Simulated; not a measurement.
# The cost of calculations on BSiH5SO2

BSiH5SO2 (SMILES OB(S)O[SiH3]) has 10 atoms, and is taken here as neutral and with spin multiplicity 3, which need not be its ground state. A run at the B97/def2-TZVP level (197 basis functions) finished in 6.0 s, on 4 threads of an AMD EPYC 9R45 (Zen 5). Every run below took under ten seconds.

Neighbour distances include: Si–O 1.64 Å, B–S 1.84 Å, B–O 1.35 to 1.36 Å, S–H 1.34 Å. Single points, computed with an electronic-structure code. Settings: unrestricted. Each run used 4 threads of an AMD EPYC 9R45 (Zen 5).
- B97 (def2-TZVP, 197 functions; also forces): 6.0 s; energy −865.88948 hartree, dipole 0.98 D
- CAM-B3LYP (6-31++G**, 128 functions): 5.5 s; energy −865.86431 hartree

No cost ratio is given, since the runs differ in settings.

The B97/def2-TZVP run was launched with `dft run in.yaml --threads 4 --pin off --events-out ev --progress --plain --max-ram 10444MiB`.

Times are wall-clock times, each measured once on a host shared with other jobs, which makes it rough. The program was a development build of December 2026, and later builds may differ in speed. Unless noted, its times include a search for a lower state from other starts. The results hold for the settings shown, and need not be converged.
